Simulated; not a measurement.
The cost of calculations on Sn20

The system is a slab of composition Sn20. A run at the HSE06 level (20 atoms, 4×3×1 k mesh) took 64 s, on one NVIDIA GB300 GPU and 8 threads of an Arm Neoverse V2. Every run below took under five minutes.

Cell: 20 atoms, edges of 4.624, 6.540 and 33.809 Å, angles of 90°. Single point with forces, populations and analysis of states, run with an electronic-structure code. Settings: plane waves to 420 eV with PAW; a 4×3×1 k mesh; no spin polarisation. HSE06 took 64 s on one NVIDIA GB300 GPU and 8 threads of an Arm Neoverse V2. Result: no gap, largest force 0.130 eV/Å.

Starting cell: 20 atoms, edges of 4.624, 6.540 and 33.809 Å, angles of 90°. Its atoms' positions may differ from those above. Relaxation of the atoms, computed with an electronic-structure code. Further output: populations. Settings: plane waves to 420 eV with PAW; a 6×4×1 k mesh; no spin polarisation. PBEsol took 32 s on one NVIDIA GB300 GPU and 8 threads of an Arm Neoverse V2. Result: no gap.

The HSE06 run was launched with:
    dft run in.yaml --threads 8 --pin off --max-ram 118750MiB --runs-dir r --events-out ev --progress --plain --backend cuda --devices 0,

Times are wall-clock times, each measured once on a shared host, where other jobs can slow it. Other jobs may have used the GPU too. The times of the program are those of a development build of December 2026. Results belong to these settings; their convergence is not shown here.
